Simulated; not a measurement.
# Timings for Si3NH9S: r²SCAN and PBE0

Si3NH9S (SMILES N[SiH](S)[SiH2][SiH3]) has 14 atoms, and is taken here as neutral and with spin multiplicity 3, which need not be its ground state. A run at the PBE0/def2-SVPD level (191 basis functions) needed 90 s, on 2 threads of an Intel Xeon at 2.5 GHz (Skylake/Cascade Lake). Every run below took under five minutes.

Neighbour distances include: Si–S 2.19 Å, Si–Si 2.35 Å, Si–N 1.73 Å, S–H 1.35 Å. Single point, computed with an electronic-structure code. Settings: def2-SVPD (191 functions); unrestricted. PBE0 took 90 s on 2 threads of an Intel Xeon at 2.5 GHz (Skylake/Cascade Lake). Result: energy −1325.69743 hartree.

Another geometry was used too. Neighbour distances include: Si–S 2.17 Å, Si–Si 2.31 to 2.32 Å, Si–N 1.73 Å, S–H 1.32 Å. Single point, run with an electronic-structure code. Settings: def2-SVP (131 functions); unrestricted; no search from other starts. r²SCAN-D4 took 18 s on 2 threads of an Intel Xeon at 2.5 GHz (Skylake/Cascade Lake). Result: energy −1326.12035 hartree.

The PBE0/def2-SVPD run was launched with `dft run input.yaml --threads 2 --pin off --max-ram 5220MiB --events-out events.jsonl --progress --plain --runs-dir runs`.

Times are wall-clock times, each measured once on a shared host, where other jobs can slow it. The program was a development build of December 2026, and later builds may differ in speed. Unless noted, its times include a search for a lower state from other starts. Results belong to these settings; their convergence is not shown here.
